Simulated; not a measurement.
# C2H5Ge: results and run times by method

C2H5Ge (SMILES [CH2]=[Ge-][CH3]) has 8 atoms, and is taken here with a charge of −1 and with spin multiplicity 3, which need not be its ground state. A run at the PBE0/def2-TZVPD level (173 basis functions) took 16 s, on 2 threads of an Arm Neoverse V1.

Neighbour distances: Ge–C 1.84 to 2.06 Å, C–H 1.10 Å. Single point, run with an electronic-structure code. Settings: def2-TZVPD (173 functions); unrestricted. PBE0 took 16 s on 2 threads of an Arm Neoverse V1. Result: energy −2155.77936 hartree.

Another geometry was used too. Neighbour distances: Ge–C 1.83 to 2.09 Å, C–H 1.09 to 1.10 Å. Single point, run with an electronic-structure code. Settings: def2-SVPD (118 functions); unrestricted; no search from other starts. r²SCAN-D4 took 4.5 s on 2 threads of an Arm Neoverse V1. Result: energy −2155.73909 hartree.

The PBE0/def2-TZVPD run was launched with `dft run input.yaml --threads 2 --pin off --max-ram 4350MiB --events-out events.jsonl --progress --plain --runs-dir runs`.

Each time is the wall time of a single run on a host shared with other jobs, which makes it rough. The times of the program are those of a development build of December 2026. Unless noted, its times include a search for a lower state from other starts. Results belong to these settings; their convergence is not shown here.
